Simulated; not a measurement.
# The cost of calculations on AlBSiH3

AlBSiH3 (SMILES [B]1=[SiH][AlH2-]1) has 6 atoms, and is taken here with a charge of −1 and with spin multiplicity 1. A run at the r²SCAN-D4/def2-SVPD level (92 basis functions) finished in 2.2 s, on 1 thread of an Intel Xeon Platinum 8259CL (Cascade Lake).

Neighbour distances include: Al–Si 2.51 Å, B–Si 1.81 Å, Al–B 2.00 Å, Si–H 1.54 Å. Single points, run with an electronic-structure code. Each one ran with 1 thread of an Intel Xeon Platinum 8259CL (Cascade Lake).

| Method | Basis | Energy (hartree) | Wall time | Notes |
| --- | --- | --- | --- | --- |
| r²SCAN-D4 | def2-SVPD (92 functions) | −558.22865 | 2.2 s | no search from other starts |
| HF | STO-3G (26 functions) | −550.29714 | 0.18 s |  |

No ratio is drawn from the two times, since the runs differ in settings.

The r²SCAN-D4/def2-SVPD run was launched with `dft run input.yaml --threads 1 --pin off --max-ram 2610MiB --events-out events.jsonl --progress --plain --runs-dir runs`.

Each time is the wall time of a single run on a shared host, where other jobs can slow it. The times of the program are those of a development build of December 2026. Unless noted, its times include a search for a lower state from other starts. Results belong to these settings; their convergence is not shown here.
